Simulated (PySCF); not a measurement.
# Timings for C2H6BFO2P: revPBE, PBE0 and more

C2H6BFO2P (SMILES FC1CO[BH-](P)O1) has 13 atoms, and is taken here with a charge of −1 and with spin multiplicity 1. An NMR calculation at the PBE0/pcSseg-1 level (156 basis functions) took 16 s in PySCF, on 1 thread of an Arm Neoverse V2. Every run below took under a minute.

Neighbour distances include: B–P 2.04 Å, C–F 1.42 Å, C–O 1.33 to 1.38 Å, B–O 1.47 to 1.51 Å. NMR calculations, computed with PySCF 2.14.0 (with in-house routines). Settings: density fitting. Hardware for each run: 1 thread of an Arm Neoverse V2.

| Method | Basis | Mean C shielding (ppm) | Mean H shielding (ppm) | HOMO–LUMO gap (eV) | Wall time | Notes |
| --- | --- | --- | --- | --- | --- | --- |
| revPBE | 6-311G** (170 functions) | 87.3 | 28.78 | 4.72 | 24 s |  |
| B97-2 | pcSseg-1 (156 functions) | 89.6 | 28.66 | 7.01 | 17 s | continuum solvent, chloroform; also field gradients |
| PBE0 | pcSseg-1 (156 functions) | 88.4 | 28.67 | 6.69 | 16 s | also field gradients |

No ratio to revPBE/6-311G** is drawn for B97-2/pcSseg-1 or PBE0/pcSseg-1, since the runs differ in settings.

Each time is the wall time of a single run on a host shared with other jobs, which makes it rough. Results belong to these settings; their convergence is not shown here.
